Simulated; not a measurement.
# GePH3F: results and run times by method

GePH3F (SMILES F[PH2+][GeH]) has 6 atoms, and is taken here with a charge of +1 and with spin multiplicity 1. A run at the r²SCAN-D4/def2-SVP level (79 basis functions) took 1.4 s, on 2 threads of an Arm Neoverse V2. Every run below took under ten seconds.

Neighbour distances: Ge–P 2.54 Å, P–F 1.65 Å, Ge–H 1.62 Å, P–H 1.40 Å. Single points, computed with an electronic-structure code. Hardware for each run: 2 threads of an Arm Neoverse V2.
- r²SCAN-D4 (def2-SVP, 79 functions; no search from other starts): 1.4 s; energy −2519.16180 hartree, HOMO–LUMO gap 3.34 eV
- HF (STO-3G, 35 functions): 0.14 s; energy −2488.19559 hartree

No cost ratio is given, since the runs differ in settings.

The r²SCAN-D4/def2-SVP run was launched with `dft run input.yaml --threads 2 --pin off --max-ram 4350MiB --events-out events.jsonl --progress --plain --runs-dir runs`.

Times are wall-clock times, each measured once on a host shared with other jobs, which makes it rough. The program was a development build of December 2026, and later builds may differ in speed. Unless noted, its times include a search for a lower state from other starts. The results hold for the settings shown, and need not be converged.
